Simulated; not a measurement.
# Au3H2: results and run times by method

Au3H2 has 5 atoms, and is taken here with a charge of +1 and with spin multiplicity 1. A run at the CCSD(T)/def2-TZVP level (132 basis functions) needed 1.9 min, on 2 threads of an Intel Xeon Platinum 8375C (Ice Lake), building on an earlier run. Every run below took under five minutes.

Neighbour distances: Au–Au 2.53 to 2.78 Å, Au–H 1.56 to 1.59 Å. Single points, computed with an electronic-structure code. Settings: def2-TZVP (132 functions); no search from other starts; core potential; started from an earlier run. Each run used 2 threads of an Intel Xeon Platinum 8375C (Ice Lake).
- PBE-D4 (also forces): 3.9 s; energy −408.22857 hartree, HOMO–LUMO gap 0.05 eV
- r²SCAN-D4: 4.9 s; energy −408.27332 hartree, HOMO–LUMO gap 0.12 eV
- B3LYP-D4: 4.4 s; energy −408.24299 hartree, HOMO–LUMO gap 1.05 eV
- LC-ωPBE: 6.5 s; energy −408.10635 hartree, HOMO–LUMO gap 5.29 eV
- PBE0-D4: 5.5 s; energy −408.06910 hartree, HOMO–LUMO gap 1.36 eV
- CCSD(T) (no frozen orbitals): 1.9 min; energy −406.45671 hartree, correlation energy −1.28383 hartree

No ratio to PBE-D4 is drawn for the higher levels, since the runs differ in settings.

The CCSD(T) run was launched with `dft run in.yaml --threads 2 --pin off --events-out ev --progress --plain --max-ram 4352MiB`.

Times are wall-clock times, each measured once on a host shared with other jobs, which makes it rough. The program was a development build of December 2026, and later builds may differ in speed. Results belong to these settings; their convergence is not shown here.
